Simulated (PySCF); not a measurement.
# What PBE and CCSD(T) cost for NbHCl5F

NbHCl5F has 8 atoms, and is taken here as neutral and with spin multiplicity 1. A run at the CCSD(T)/def2-SVP level (140 basis functions) took 6.9 min in PySCF, on 2 threads of an Intel Xeon 6975P-C (Granite Rapids). Every run below took under ten minutes.

Neighbour distances: Nb–Cl 2.23 to 2.36 Å, Nb–F 2.49 Å, F–H 0.93 Å. Single points, computed with PySCF 2.14.0. Settings: density fitting; core potential. Hardware for each run: 2 threads of an Intel Xeon 6975P-C (Granite Rapids).

| Method | Basis | Energy (hartree) | Correlation energy (hartree) | HOMO–LUMO gap (eV) | Dipole (D) | Wall time | Notes |
| --- | --- | --- | --- | --- | --- | --- | --- |
| PBE-D4 | def2-TZVPP (311 functions) | −2457.86325 | – | 2.65 | 0.80 | 66 s |  |
| SVWN5 | def2-TZVPP (311 functions) | −2450.73701 | – | 2.60 | 0.81 | 39 s |  |
| r²SCAN-D4 | def2-TZVPP (311 functions) | −2458.70827 | – | 2.96 | 0.83 | 92 s |  |
| B3LYP-D4 | def2-TZVPP (311 functions) | −2458.95459 | – | 4.15 | 0.81 | 38 s |  |
| PBE0-D4 | def2-TZVPP (311 functions) | −2457.99134 | – | 4.58 | 0.82 | 43 s |  |
| ωB97M-V | def2-TZVPP (311 functions) | −2458.61200 | – | 8.71 | 0.80 | 1.8 min |  |
| B2PLYP | def2-TZVPP (311 functions) | −2458.06325 | – | – | – | 27 s | 26 frozen orbitals |
| MP2 | def2-TZVPP (311 functions) | −2455.96848 | −1.71041 | – | – | 14 s | 26 frozen orbitals |
| CCSD(T) | def2-SVP (140 functions) | −2454.61640 | −1.29278 | – | – | 6.9 min | 26 frozen orbitals |

At the same numerical settings on the same kind of machine, ωB97M-V/def2-TZVPP took about 1.7 times as long as PBE-D4/def2-TZVPP, B2PLYP/def2-TZVPP about 0.41 times and MP2/def2-TZVPP about 0.21 times. A ratio under one can come from fewer iterations or a quieter host. No ratio to PBE-D4/def2-TZVPP is drawn for CCSD(T)/def2-SVP, since the runs differ in settings.

The CCSD(T)/def2-SVP run was launched with `python input.py`.

Times are wall-clock times, each measured once on a host shared with other jobs, which makes it rough. The results hold for the settings shown, and need not be converged.
